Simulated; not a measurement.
The cost of calculations on CH3BCl2O

CH3BCl2O has 8 atoms, and is taken here with a charge of −1 and with spin multiplicity 2. A run at the MP2/def2-SVP level (93 basis functions) finished in 1.6 s, on 1 thread of an Intel Xeon Platinum 8488C (Sapphire Rapids). Every run below took under a minute.

Neighbour distances: B–Cl 1.89 to 1.95 Å, C–O 1.39 Å, B–O 1.42 Å, C–H 1.11 Å. Single points, run with an electronic-structure code. Settings: def2-SVP (93 functions); unrestricted. Each one ran with 1 thread of an Intel Xeon Platinum 8488C (Sapphire Rapids).

Method   Energy (hartree)  Correlation energy (hartree)  Wall time  Notes
PBE      −1059.54099       –                             2.4 s
r²SCAN   −1059.96554       –                             4.8 s
HF       −1057.85960       –                             1.4 s
B3LYP    −1060.12373       –                             3.6 s
ωB97M-V  −1059.99262       –                             13 s
MP2      −1058.52789       −0.66829                      1.6 s      13 frozen orbitals

No ratio to PBE is drawn for the higher levels, because of searches for a lower state.

The MP2 run was launched with:
    dft run run.yaml --threads 1 --pin off --max-ram 3480MiB --events-out events.jsonl --progress --plain --runs-dir runs

Each time is the wall time of a single run on a host shared with other jobs, which makes it rough. The program was a development build of December 2026, and later builds may differ in speed. Unless noted, its times include a search for a lower state from other starts. Results belong to these settings; their convergence is not shown here.
